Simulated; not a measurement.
# Timings for CH10N2Si: PBE, CCSD(T) and more

CH10N2Si has 14 atoms, and is taken here as neutral and with spin multiplicity 1. A run at the CCSD(T)/def2-TZVPP level (275 basis functions) took 47 s, on 8 threads of an Intel Xeon Platinum 8488C (Sapphire Rapids). Every run below took under a minute.

Neighbour distances include: Si–N 1.72 Å, C–N 1.45 Å, Si–H 1.49 Å, N–H 1.01 to 1.02 Å. No bond of normal length joins CH7NSi and NH3, which come within 2.29 Å. The geometry need not be a minimum. Single points, computed with an electronic-structure code. Hardware for each run: 8 threads of an Intel Xeon Platinum 8488C (Sapphire Rapids).

| Method | Basis | Energy (hartree) | Correlation energy (hartree) | HOMO–LUMO gap (eV) | Wall time | Notes |
| --- | --- | --- | --- | --- | --- | --- |
| LDA | def2-TZVPP (275 functions) | −440.69188 | – | – | 0.70 s |  |
| PBE-D4 | def2-TZVPP (275 functions) | −442.85146 | – | – | 0.90 s |  |
| B97M-V | def2-TZVPP (275 functions) | −443.10729 | – | – | 2.6 s |  |
| r²SCAN-D4 | def2-TZVPP (275 functions) | −443.08291 | – | – | 1.4 s |  |
| HF | STO-3G (34 functions) | −436.27869 | – | – | 0.10 s |  |
| B3LYP-D4 | def2-TZVPP (275 functions) | −443.25101 | – | – | 1.1 s |  |
| PBE0-D4 | def2-TZVPP (275 functions) | −442.90035 | – | 7.31 | 1.3 s |  |
| ωB97M-V | def2-TZVPP (275 functions) | −443.09144 | – | – | 2.8 s |  |
| B2PLYP | def2-TZVPP (275 functions) | −442.94860 | – | – | 2.3 s | 8 frozen orbitals |
| MP2 | def2-QZVPP (541 functions) | −442.44029 | −0.81558 | – | 10 s | 8 frozen orbitals |
| RPA@PBE | def2-TZVPP (275 functions) | −442.86956 | −1.30859 | – | 2.7 s | 8 frozen orbitals |
| CCSD(T) | def2-TZVPP (275 functions) | −442.45225 | −0.84482 | – | 47 s | 8 frozen orbitals |

With matching settings and hardware, B2PLYP/def2-TZVPP took about 0.88 times as long as B97M-V/def2-TZVPP, RPA@PBE/def2-TZVPP about 1.1 times and CCSD(T)/def2-TZVPP about 18 times. A ratio under one can come from fewer iterations or a quieter host. No ratio to B97M-V/def2-TZVPP is drawn for MP2/def2-QZVPP, since the runs differ in settings.

The CCSD(T)/def2-TZVPP run was launched with `dft run in.yaml --threads 8 --pin off --events-out ev --progress --plain --max-ram 19148MiB`.

Each time is the wall time of a single run on a shared host, where other jobs can slow it. The times of the program are those of a development build of December 2026. Unless noted, its times include a search for a lower state from other starts. The results hold for the settings shown, and need not be converged.
